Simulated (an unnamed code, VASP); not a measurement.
How long does r²SCAN take for TaMo19?

The system is a slab of composition TaMo19. A relaxation of the atoms at the r²SCAN+rVV10 level (20 atoms, 8×8×1 k mesh) took 11 min in the unnamed code, on 4 threads of an Intel Xeon Platinum 8375C (Ice Lake).

Starting cell: 20 atoms, edges of 5.445, 5.445 and 20.891 Å, angles of 90°, 90° and 109.5°. Relaxation of the atoms, computed with the unnamed code. Further output: fields on a grid. Settings: plane waves to 500 eV with PAW (an earlier set); an 8×8×1 k mesh; no spin polarisation. r²SCAN+rVV10 took 11 min on 4 threads of an Intel Xeon Platinum 8375C (Ice Lake). Result: no gap.

Another structure of this composition: 20 atoms, edges of 5.420, 5.420 and 20.851 Å, angles of 90°, 90° and 109.5°. Single point with forces and stress, computed with VASP 6.6.1. Settings: plane waves to 400 eV with PAW (Mo_sv, Ta_pv); an 8×8×1 k mesh; no spin polarisation; PBEsol. Result: no gap, largest force 0.033 eV/Å.

The r²SCAN+rVV10 run was launched with:
    dft run input.yaml --threads 4 --pin off --max-ram 10240MiB --backend cpu --events-out ev --progress --plain --runs-dir out

Each time is the wall time of a single run on a shared host, where other jobs can slow it. The unnamed code was a development build of December 2026, and later builds may differ in speed. The results hold for the settings shown, and need not be converged.
